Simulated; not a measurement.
# Ga4AsN3 at 3 levels of theory: results, times and hardware

The system is a crystal of composition Ga4AsN3. A run at the HSE06 level (8 atoms, 4×2×4 k mesh) needed 1.9 min, on 4 threads of an Arm Neoverse V1.

Cell: 8 atoms, space group Pmm2, edges of 3.372, 6.853 and 4.729 Å, angles of 90°, 13.66 Å³ per atom. Single points with forces, stress and bands on a path, computed with an electronic-structure code. Settings: no spin polarisation. Each one ran with 4 threads of an Arm Neoverse V1.
- PBE (plane waves to 420 eV with PAW; 8×4×6 mesh): 20 s; no gap, pressure 4.9 GPa, largest force 0.326 eV/Å
- r²SCAN (plane waves to 500 eV with PAW; 8×4×6 mesh; also fields on a grid): 34 s; no gap, pressure 0.0 GPa, largest force 0.004 eV/Å
- HSE06 (plane waves to 420 eV with PAW; 4×2×4 mesh; also fields on a grid): 1.9 min; no gap, pressure 0.3 GPa, largest force 0.230 eV/Å

No ratio to PBE is drawn for r²SCAN or HSE06, since the runs differ in settings.

Starting cell: 8 atoms, space group Pmm2, edges of 3.395, 6.940 and 4.804 Å, angles of 90°, 14.15 Å³ per atom. Relaxation of cell and atoms, computed with an electronic-structure code. Settings: plane waves to 500 eV with PAW; an 8×4×6 k mesh; no spin polarisation. r²SCAN took 2.1 min on 4 threads of an Arm Neoverse V1. Result: relaxed volume 13.66 Å³/atom, no gap.

The HSE06 run was launched with `dft run input.yaml --threads 4 --pin off --max-ram 6451MiB --backend cpu --events-out ev --progress --plain --runs-dir out`.

Times are wall-clock times, each measured once on a host shared with other jobs, which makes it rough. The program was a development build of December 2026, and later builds may differ in speed. The 4×2×4 mesh is coarse, and a denser one would cost more. Results belong to these settings; their convergence is not shown here.
